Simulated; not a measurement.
# InSiNH5F3: results and run times by method

InSiNH5F3 (SMILES [NH3+][SiH](F)[InH-]([F])[F]) has 11 atoms, and is taken here as neutral and with spin multiplicity 1. A run at the r²SCAN-D4/def2-SVP level (125 basis functions) took 1.6 s, on 2 threads of an Intel Xeon 6975P-C (Granite Rapids). Every run below took under ten seconds.

Neighbour distances include: In–Si 2.60 Å, In–F 2.06 Å, Si–F 1.63 Å, Si–N 1.91 Å. Single points, run with an electronic-structure code. Each one ran with 2 threads of an Intel Xeon 6975P-C (Granite Rapids).

| Method | Basis | Energy (hartree) | HOMO–LUMO gap (eV) | Wall time | Notes |
| --- | --- | --- | --- | --- | --- |
| r²SCAN-D4 | def2-SVP (125 functions) | −836.56602 | 5.07 | 1.6 s | no search from other starts; core potential |
| HF | STO-3G (61 functions) | −6319.26374 | – | 0.48 s |  |

No ratio is drawn from the two times, since the runs differ in settings.

The r²SCAN-D4/def2-SVP run was launched with `dft run input.yaml --threads 2 --pin off --max-ram 5220MiB --events-out events.jsonl --progress --plain --runs-dir runs`.

Times are wall-clock times, each measured once on a shared host, where other jobs can slow it. The program was a development build of December 2026, and later builds may differ in speed. Unless noted, its times include a search for a lower state from other starts. Results belong to these settings; their convergence is not shown here.
